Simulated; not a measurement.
# What HF and r²SCAN cost for CH4AlPSi

CH4AlPSi (SMILES [CH2]1[AlH-]2[PH+]=[Si]12) has 8 atoms, and is taken here as neutral and with spin multiplicity 1. A run at the r²SCAN-D4/def2-SVP level (88 basis functions) took 1.6 s, on 1 thread of an Intel Xeon 6975P-C (Granite Rapids). Every run below took under ten seconds.

Neighbour distances include: Si–P 2.32 Å, Al–P 2.32 Å, Al–Si 2.70 Å, Si–C 1.96 Å. Single points, run with an electronic-structure code. Each one ran with 1 thread of an Intel Xeon 6975P-C (Granite Rapids).

| Method | Basis | Energy (hartree) | Wall time | Notes |
| --- | --- | --- | --- | --- |
| r²SCAN-D4 | def2-SVP (88 functions) | −913.34395 | 1.6 s | no search from other starts |
| HF | STO-3G (36 functions) | −901.20311 | 0.16 s |  |

No cost ratio is given, since the runs differ in settings.

The r²SCAN-D4/def2-SVP run was launched with `dft run input.yaml --threads 1 --pin off --max-ram 2610MiB --events-out events.jsonl --progress --plain --runs-dir runs`.

Each time is the wall time of a single run on a shared host, where other jobs can slow it. The times of the program are those of a development build of December 2026. Unless noted, its times include a search for a lower state from other starts. The results hold for the settings shown, and need not be converged.
